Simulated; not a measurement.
# How long does RPA@PBE take for Ga4H7?

Ga4H7 has 11 atoms, and is taken here as neutral and with spin multiplicity 2. A run at the RPA@PBE/def2-TZVP level (234 basis functions) finished in 9.5 s, on 4 threads of an Arm Neoverse V2, building on an earlier run.

Neighbour distances: Ga–Ga 2.43 to 2.86 Å, Ga–H 1.56 to 1.83 Å. Single points, computed with an electronic-structure code. Settings: unrestricted; no search from other starts. Each run used 4 threads of an Arm Neoverse V2.

| Method | Basis | Energy (hartree) | Correlation energy (hartree) | Wall time | Notes |
| --- | --- | --- | --- | --- | --- |
| BLYP-D4 | def2-TZVP (234 functions) | −7703.85469 | – | 6.5 s | started from an earlier run |
| revPBE-D4 | def2-TZVP (234 functions) | −7703.04375 | – | 6.0 s | started from an earlier run |
| r²SCAN-D4 | def2-TZVP (234 functions) | −7703.54356 | – | 15 s | started from an earlier run |
| HF | 6-31G (122 functions) | −7695.64844 | – | 2.6 s |  |
| B3LYP-D4 | 6-31G (122 functions) | −7702.39469 | – | 4.4 s |  |
| HSE06 | STO-3G (79 functions) | −7612.25733 | – | 13 s |  |
| PBE0-D4 | def2-TZVP (234 functions) | −7702.57167 | – | 11 s | started from an earlier run |
| MP2 | def2-TZVP (234 functions) | −7697.93200 | −0.93250 | 11 s | 36 frozen orbitals; started from an earlier run |
| RPA@PBE | def2-TZVP (234 functions) | −7698.37302 | −1.50537 | 9.5 s | 36 frozen orbitals; started from an earlier run |

With matching settings and hardware, B3LYP-D4/6-31G took about 1.7 times as long as HF/6-31G. No ratio to HF/6-31G is drawn for the other higher levels, since the runs differ in settings. ⟨S²⟩ of the unrestricted determinant reaches 1.47, against 0.75 for a pure spin state.

The RPA@PBE/def2-TZVP run was launched with `dft run in.yaml --threads 4 --pin off --events-out ev --progress --plain --max-ram 4787MiB`.

Each time is the wall time of a single run on a host shared with other jobs, which makes it rough. The times of the program are those of a development build of December 2026. The results hold for the settings shown, and need not be converged.
